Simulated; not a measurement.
# The cost of calculations on TiVMn2

The system is a crystal of composition TiVMn2. A relaxation of cell and atoms at the r²SCAN level (4 atoms, 14×14×14 k mesh) took 8.8 min, on 1 thread of an Arm Neoverse V1.

Starting cell: 4 atoms, space group Fm-3m, edges of 4.136 Å, angles of 60°, 12.51 Å³ per atom. Relaxation of cell and atoms, run with an electronic-structure code. Further output: populations. Settings: plane waves to 500 eV with PAW; a 14×14×14 k mesh; spin-polarised. r²SCAN took 8.8 min on 1 thread of an Arm Neoverse V1. Result: relaxed volume 13.02 Å³/atom, no gap, net moment 0.83 μB.

Starting cell: 4 atoms, space group Fm-3m, edges of 4.207 Å, angles of 60°, 13.16 Å³ per atom. Relaxation of cell and atoms, run with an electronic-structure code. Further output: populations. Settings: plane waves to 420 eV with PAW; a 6×6×6 k mesh; spin-polarised. PBE took 19 s on 1 thread of an Arm Neoverse V1. Result: relaxed volume 12.51 Å³/atom, no gap, net moment 0.50 μB.

The r²SCAN run was launched with `dft run input.yaml --threads 1 --pin off --max-ram 2560MiB --backend cpu --events-out ev --progress --plain --runs-dir out`.

Times are wall-clock times, each measured once on a shared host, where other jobs can slow it. The times of the program are those of a development build of December 2026. With spin, its times can include a search for a lower state. Some runs may not have reached the lowest state. Results belong to these settings; their convergence is not shown here.
